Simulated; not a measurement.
# C6H7O2P: results and run times by method

C6H7O2P (SMILES CC(=O)c1pcoc1C) has 16 atoms, and is taken here as neutral and with spin multiplicity 1. A run at the CCSD(T)/def2-SVP level (165 basis functions) needed 87 s, on 4 threads of an Arm Neoverse V1. Every run below took under five minutes.

Neighbour distances: C–P 1.70 to 1.79 Å, C–O 1.22 to 1.35 Å, C–C 1.38 to 1.51 Å, C–H 1.09 to 1.10 Å. Single points, run with an electronic-structure code. Each one ran with 4 threads of an Arm Neoverse V1.

| Method | Basis | Energy (hartree) | Correlation energy (hartree) | Wall time | Notes |
| --- | --- | --- | --- | --- | --- |
| MP2 | def2-TZVPP (388 functions) | −723.45492 | −1.57669 | 20 s | 13 frozen orbitals |
| CCSD(T) | def2-SVP (165 functions) | −722.70907 | −1.38499 | 87 s | 13 frozen orbitals |

No cost ratio is given, since the runs differ in settings.

Another geometry was used too. Neighbour distances: C–P 1.70 to 1.78 Å, C–O 1.21 to 1.34 Å, C–C 1.38 to 1.51 Å, C–H 1.08 to 1.09 Å. Single point, computed with an electronic-structure code. Settings: def2-SVP (165 functions); no search from other starts. r²SCAN-D4 took 2.8 s on 4 threads of an Arm Neoverse V1. Result: energy −724.01570 hartree.

The CCSD(T)/def2-SVP run was launched with `dft run input.yaml --threads 4 --pin off --max-ram 7830MiB --events-out events.jsonl --progress --plain --runs-dir runs`.

Times are wall-clock times, each measured once on a host shared with other jobs, which makes it rough. The times of the program are those of a development build of December 2026. Unless noted, its times include a search for a lower state from other starts. Results belong to these settings; their convergence is not shown here.
